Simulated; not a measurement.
# How long does CCSD(T) take for SF?

SF has 2 atoms, and is taken here with a charge of −1 and with spin multiplicity 3, which need not be its ground state. A run at the CCSD(T)/def2-QZVPPD level (139 basis functions) took 61 s, on 2 threads of an Intel Xeon at 2.5 GHz (Skylake/Cascade Lake). Every run below took under five minutes.

No bond of normal length joins F and S, which come within 2.16 Å. Single points, computed with an electronic-structure code. Settings: unrestricted. Each run used 2 threads of an Intel Xeon at 2.5 GHz (Skylake/Cascade Lake).

| Method | Basis | Energy (hartree) | Correlation energy (hartree) | Wall time | Notes |
| --- | --- | --- | --- | --- | --- |
| LDA | def2-TZVPPD | −496.04767 | – | 4.0 s |  |
| PBE-D4 | def2-TZVPPD | −497.79998 | – | 4.7 s |  |
| r²SCAN-D4 | def2-TZVPPD | −497.98796 | – | 6.4 s |  |
| B3LYP-D4 | def2-TZVPPD | −498.08057 | – | 3.3 s |  |
| PBE0-D4 | def2-SVPD (50 functions) | −497.57439 | – | 2.6 s |  |
| ωB97M-V | def2-TZVPPD | −498.00540 | – | 8.0 s |  |
| B2PLYP | def2-TZVPPD | −497.87784 | – | 5.5 s | 6 frozen orbitals |
| CCSD(T) | def2-TZVPPD | −497.43009 | −0.45160 | 24 s | 6 frozen orbitals |
| CCSD(T) | def2-QZVPPD (139 functions) | −497.48016 | −0.48741 | 61 s | 6 frozen orbitals |

No ratio to PBE-D4/def2-TZVPPD is drawn for the higher levels, because of different settings or searches for a lower state.

The CCSD(T)/def2-QZVPPD run was launched with `dft run input.yaml --threads 2 --pin off --max-ram 5120MiB --backend cpu --events-out ev --progress --plain --runs-dir out`.

Each time is the wall time of a single run on a host shared with other jobs, which makes it rough. The times of the program are those of a development build of December 2026. Unless noted, its times include a search for a lower state from other starts. The results hold for the settings shown, and need not be converged.
